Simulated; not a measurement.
# How long does HSE06 take for NaSi23O47?

The system is a supercell of composition NaSi23O47 with a charge of +1 per cell. A run at the HSE06 level (71 atoms, 1×1×1 k mesh) took 42 s, on one NVIDIA H100 GPU and 4 threads of an AMD EPYC 7R13 (Zen 3), building on an earlier run. Every run below took under a minute.

Cell: 71 atoms, edges of 10.042, 10.042 and 11.019 Å, angles of 90°, 90° and 120°, 13.55 Å³ per atom. Single points with forces, computed with an electronic-structure code. Settings: a 1×1×1 k mesh; spin-polarised; total moment held. Hardware for each run: one NVIDIA H100 GPU and 4 threads of an AMD EPYC 7R13 (Zen 3).
- PBE (plane waves to 420 eV with PAW (an earlier set); started from an earlier run): 5.1 s; gap 0.55 eV, largest force 0.020 eV/Å, net moment 2.00 μB
- r²SCAN (plane waves to 500 eV with PAW (an earlier set)): 12 s; gap 1.01 eV, largest force 0.757 eV/Å, net moment 2.00 μB
- HSE06 (plane waves to 420 eV with PAW (an earlier set); started from an earlier run; also populations, field gradients and analysis of states): 42 s; gap 1.63 eV, largest force 1.599 eV/Å, net moment 2.00 μB

No ratio to PBE is drawn for r²SCAN or HSE06, since the runs differ in settings. From PBE to HSE06 the gap goes from 0.55 to 1.63 eV.

Each time is the wall time of a single run on a host shared with other jobs, which makes it rough. Other jobs may have used the GPU too. The program was a development build of December 2026, and later builds may differ in speed. With spin, its times can include a search for a lower state. Gaps lie between the cell's highest filled and lowest empty level on the k mesh. The 1×1×1 mesh is coarse, and a denser one would cost more. Results belong to these settings; their convergence is not shown here.
